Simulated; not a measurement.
# PH3 at 12 levels of theory: results, times and hardware

PH3 has 4 atoms, and is taken here with a charge of −1 and with spin multiplicity 2. A run at the CCSDT(Q)/aug-cc-pVTZ level (119 basis functions) needed 26 s, on one NVIDIA H100 GPU and 2 threads of an AMD EPYC 7R13 (Zen 3). Every run below took under a minute.

Neighbour distances: P–H 1.44 Å. The geometry need not be a minimum. Single points, run with an electronic-structure code.

| Method | Basis | Energy (hartree) | Correlation energy (hartree) | Wall time | Hardware | Notes |
| --- | --- | --- | --- | --- | --- | --- |
| PBE | aug-cc-pVTZ (119 functions) | −342.97191 | – | 4.2 s | 1 × NVIDIA H100 + 2 threads, AMD EPYC 7R13 (Zen 3) | unrestricted |
| r²SCAN | aug-cc-pVTZ (119 functions) | −343.10457 | – | 9.0 s | 1 × NVIDIA H100 + 2 threads, AMD EPYC 7R13 (Zen 3) | unrestricted |
| HF | aug-cc-pVTZ (119 functions) | −342.45800 | – | 2.4 s | 1 thread, AMD EPYC 7R13 (Zen 3) | unrestricted |
| B3LYP | aug-cc-pVTZ (119 functions) | −343.16395 | – | 9.0 s | 1 × NVIDIA H100 + 2 threads, AMD EPYC 7R13 (Zen 3) | unrestricted |
| PBE0 | aug-cc-pVTZ (119 functions) | −343.00319 | – | 11 s | 1 × NVIDIA H100 + 2 threads, AMD EPYC 7R13 (Zen 3) | unrestricted |
| ωB97M-V | aug-cc-pVTZ (119 functions) | −343.09283 | – | 11 s | 1 × NVIDIA H100 + 2 threads, AMD EPYC 7R13 (Zen 3) | unrestricted |
| B2PLYP | aug-cc-pVTZ (119 functions) | −343.00580 | – | 12 s | 1 × NVIDIA H100 + 2 threads, AMD EPYC 7R13 (Zen 3) | 5 frozen orbitals; unrestricted |
| RPA@PBE | aug-cc-pVTZ (119 functions) | −342.80397 | −0.36122 | 24 s | 1 × NVIDIA H100 + 2 threads, AMD EPYC 7R13 (Zen 3) | 5 frozen orbitals; unrestricted |
| CCSD(T) | aug-cc-pVTZ (119 functions) | −342.67553 | −0.21754 | 10 s | 1 × NVIDIA H100 + 2 threads, AMD EPYC 7R13 (Zen 3) | 5 frozen orbitals; unrestricted |
| CCSDT | cc-pVDZ (33 functions) | −342.49642 | −0.18067 | 6.0 s | 1 thread, Arm Neoverse V2 | 5 frozen orbitals; restricted open-shell |
| CCSDT(Q) | aug-cc-pVTZ (119 functions) | −342.67691 | −0.21891 | 26 s | 1 × NVIDIA H100 + 2 threads, AMD EPYC 7R13 (Zen 3) | 5 frozen orbitals; unrestricted |

No ratio to PBE/aug-cc-pVTZ is drawn for the higher levels, because of different hardware or settings or searches for a lower state. The highest filled level lies above zero in at least one run, where the extra charge is then held only by the finite basis. CCSDT(Q)/aug-cc-pVTZ lies 1.38 millihartree below CCSD(T)/aug-cc-pVTZ.

Another geometry was used too. Neighbour distances: P–H 1.42 to 1.47 Å. The geometry need not be a minimum. Single points, computed with an electronic-structure code. Settings: aug-cc-pVDZ (54 functions); unrestricted. Each run used 1 thread of an Arm Neoverse V2.

| Method | Energy (hartree) | Correlation energy (hartree) | Wall time | Notes |
| --- | --- | --- | --- | --- |
| PBE | −342.95174 | – | 1.4 s |  |
| MP2 | −342.58722 | −0.14989 | 0.84 s | 5 frozen orbitals |

No ratio is drawn from the two times, since the runs differ in settings. The highest filled level lies above zero in at least one run, where the extra charge is then held only by the finite basis.

The CCSDT(Q)/aug-cc-pVTZ run was launched with `dft run in.yaml --threads 2 --pin off --events-out ev --progress --plain --max-ram 16896MiB --backend cuda --devices 0, --max-vram 18GiB`.

Each time is the wall time of a single run on a shared host, where other jobs can slow it. Other jobs may have used the GPU too. The times of the program are those of a development build of December 2026. Unless noted, its times include a search for a lower state from other starts. Results belong to these settings; their convergence is not shown here.
